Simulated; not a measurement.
# CH4FNS: results and run times by method

CH4FNS (SMILES C=S(N)F) has 8 atoms, and is taken here as neutral and with spin multiplicity 1. A run at the r²SCAN-D4/def2-SVP level (80 basis functions) took 1.1 s, on 2 threads of an Arm Neoverse V1. Every run below took under ten seconds.

Neighbour distances include: S–F 1.87 Å, N–S 1.67 Å, C–S 1.62 Å, N–H 1.01 Å. Single points, run with an electronic-structure code. Each run used 2 threads of an Arm Neoverse V1.

| Method | Basis | Energy (hartree) | Wall time | Notes |
| --- | --- | --- | --- | --- |
| r²SCAN-D4 | def2-SVP (80 functions) | −592.80621 | 1.1 s | no search from other starts |
| HF | STO-3G (28 functions) | −584.43083 | 0.10 s |  |

No ratio is drawn from the two times, since the runs differ in settings.

The r²SCAN-D4/def2-SVP run was launched with `dft run input.yaml --threads 2 --pin off --max-ram 4350MiB --events-out events.jsonl --progress --plain --runs-dir runs`.

Times are wall-clock times, each measured once on a shared host, where other jobs can slow it. The times of the program are those of a development build of December 2026. Unless noted, its times include a search for a lower state from other starts. Results belong to these settings; their convergence is not shown here.
